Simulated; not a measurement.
# What PBE and CCSD(T) cost for TaSiNH5Cl5

TaSiNH5Cl5 has 13 atoms, and is taken here as neutral and with spin multiplicity 1. A run at the CCSD(T)/def2-TZVP level (291 basis functions) finished in 2.8 min, on 8 threads of an Intel Xeon 6975P-C (Granite Rapids). Every run below took under five minutes.

Neighbour distances include: Ta–Cl 2.27 to 2.90 Å, Ta–Si 3.49 Å, Ta–N 2.06 Å, Si–N 1.78 Å. The geometry comes from a search for a transition state. Single points, run with an electronic-structure code. Settings: core potential.

| Method | Basis | Energy (hartree) | Dipole (D) | Wall time | Hardware | Notes |
| --- | --- | --- | --- | --- | --- | --- |
| LDA | def2-TZVPP | −2696.54490 | 2.46 | 3.2 s | 8 threads, Intel Xeon Platinum 8488C (Sapphire Rapids) | also forces |
| PBE-D4 | def2-TZVPP | −2704.59070 | 2.37 | 4.4 s | 8 threads, Intel Xeon Platinum 8488C (Sapphire Rapids) | also forces |
| B97M-V | def2-TZVPP | −2705.03272 | 2.30 | 13 s | 8 threads, Intel Xeon Platinum 8488C (Sapphire Rapids) | also forces |
| r²SCAN-D4 | def2-TZVPP | −2705.53709 | 2.51 | 7.0 s | 8 threads, Intel Xeon Platinum 8488C (Sapphire Rapids) | also forces |
| B3LYP-D4 | def2-TZVPP | −2705.83704 | 2.48 | 11 s | 8 threads, Intel Xeon Platinum 8488C (Sapphire Rapids) | also forces |
| PBE0-D4 | def2-TZVPP | −2704.75359 | 2.52 | 11 s | 8 threads, Intel Xeon Platinum 8488C (Sapphire Rapids) | also forces |
| ωB97M-V | def2-TZVPP | −2705.44622 | 2.46 | 19 s | 8 threads, Intel Xeon Platinum 8488C (Sapphire Rapids) | also forces |
| B2PLYP | def2-TZVPP | −2704.76065 | – | 11 s | 8 threads, Intel Xeon Platinum 8488C (Sapphire Rapids) |  |
| MP2 | def2-TZVPP | −2702.28757 | – | 9.7 s | 8 threads, Intel Xeon Platinum 8488C (Sapphire Rapids) |  |
| CCSD(T) | def2-SVP (147 functions) | −2700.95282 | – | 30 s | 8 threads, Intel Xeon Platinum 8488C (Sapphire Rapids) |  |
| CCSD(T) | def2-TZVP (291 functions) | −2702.35531 | – | 2.8 min | 8 threads, Intel Xeon 6975P-C (Granite Rapids) |  |

On like hardware and at like settings, r²SCAN-D4/def2-TZVPP took about 1.6 times as long as PBE-D4/def2-TZVPP, and ωB97M-V/def2-TZVPP about 4.4 times. No ratio to PBE-D4/def2-TZVPP is drawn for some of the others, since the runs differ in hardware or settings.

The CCSD(T)/def2-TZVP run was launched with `dft run input.yaml --threads 8 --pin off --max-ram 18432MiB --backend cpu --events-out ev --progress --plain --runs-dir out`.

Each time is the wall time of a single run on a shared host, where other jobs can slow it. The program was a development build of December 2026, and later builds may differ in speed. Unless noted, its times include a search for a lower state from other starts. Results belong to these settings; their convergence is not shown here.
